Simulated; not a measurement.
# Timings for Ta4N4: PBE, MP2 and more

Ta4N4 has 8 atoms, and is taken here as neutral and with spin multiplicity 5, which need not be its ground state. A run at the MP2/def2-TZVP level (284 basis functions) finished in 96 s, on 4 threads of an Arm Neoverse V1, building on an earlier run.

Neighbour distances: Ta–Ta 2.72 to 3.07 Å, Ta–N 1.83 to 2.18 Å. Single points, run with an electronic-structure code. Settings: def2-TZVP (284 functions); unrestricted; no search from other starts; core potential; started from an earlier run. Each run used 4 threads of an Arm Neoverse V1.

| Method | Energy (hartree) | Correlation energy (hartree) | Wall time | Notes |
| --- | --- | --- | --- | --- |
| PBE-D4 | −447.18014 | – | 51 s |  |
| r²SCAN-D4 | −447.26686 | – | 2.2 min |  |
| BHLYP-D4 | −446.58737 | – | 3.0 min |  |
| PBE0-D4 | −446.94892 | – | 2.4 min |  |
| r²SCANh-D4 | −447.15321 | – | 3.4 min |  |
| MP2 | −445.65626 | −2.19140 | 96 s | 4 frozen orbitals |

No ratio to PBE-D4 is drawn for the higher levels, because of a start from an earlier run. ⟨S²⟩ of the unrestricted determinant reaches 6.83, against 6.00 for a pure spin state.

The MP2 run was launched with `dft run in.yaml --threads 4 --pin off --events-out ev --progress --plain --max-ram 4787MiB`.

Times are wall-clock times, each measured once on a host shared with other jobs, which makes it rough. The program was a development build of December 2026, and later builds may differ in speed. The results hold for the settings shown, and need not be converged.
